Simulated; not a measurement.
# C3H8FN: results and run times by method

C3H8FN (SMILES CNC(C)F) has 13 atoms, and is taken here as neutral and with spin multiplicity 1. A run at the CCSD(T)/def2-TZVPP level (267 basis functions) needed 4.2 min, on 4 threads of an Arm Neoverse V1.

Neighbour distances include: C–F 1.42 Å, C–N 1.40 to 1.45 Å, C–C 1.51 Å, N–H 1.01 Å. Single points, run with an electronic-structure code. Hardware for each run: 4 threads of an Arm Neoverse V1.

| Method | Basis | Energy (hartree) | Correlation energy (hartree) | HOMO–LUMO gap (eV) | Dipole (D) | Wall time | Notes |
| --- | --- | --- | --- | --- | --- | --- | --- |
| PBE-D4 | def2-TZVPP (267 functions) | −273.52159 | – | 6.20 | 1.28 | 2.6 s | also forces |
| r²SCAN-D4 | def2-TZVPP (267 functions) | −273.69785 | – | 7.29 | 1.32 | 5.0 s | also forces |
| PBE0-D4 | def2-TZVPP (267 functions) | −273.54450 | – | 8.49 | – | 2.8 s |  |
| ωB97M-V | def2-TZVPP (267 functions) | −273.72747 | – | 12.29 | 1.31 | 12 s | also forces |
| ωB97X-V | def2-TZVPP (267 functions) | −273.76061 | – | 12.82 | – | 7.5 s |  |
| B2PLYP | def2-TZVPP (267 functions) | −273.63174 | – | – | – | 5.5 s | 5 frozen orbitals |
| MP2 | def2-QZVPP (525 functions) | −273.33330 | −1.05932 | – | – | 31 s | 5 frozen orbitals |
| CCSD(T) | def2-TZVPP (267 functions) | −273.32550 | −1.06419 | – | – | 4.2 min | 5 frozen orbitals |

With matching settings and hardware, r²SCAN-D4/def2-TZVPP took about 2.0 times as long as PBE-D4/def2-TZVPP, and ωB97M-V/def2-TZVPP about 4.5 times. No ratio to PBE-D4/def2-TZVPP is drawn for the other higher levels, since the runs differ in settings.

The CCSD(T)/def2-TZVPP run was launched with `dft run in.yaml --threads 4 --pin off --events-out ev --progress --plain --max-ram 10444MiB`.

Each time is the wall time of a single run on a shared host, where other jobs can slow it. The times of the program are those of a development build of December 2026. Unless noted, its times include a search for a lower state from other starts. Results belong to these settings; their convergence is not shown here.
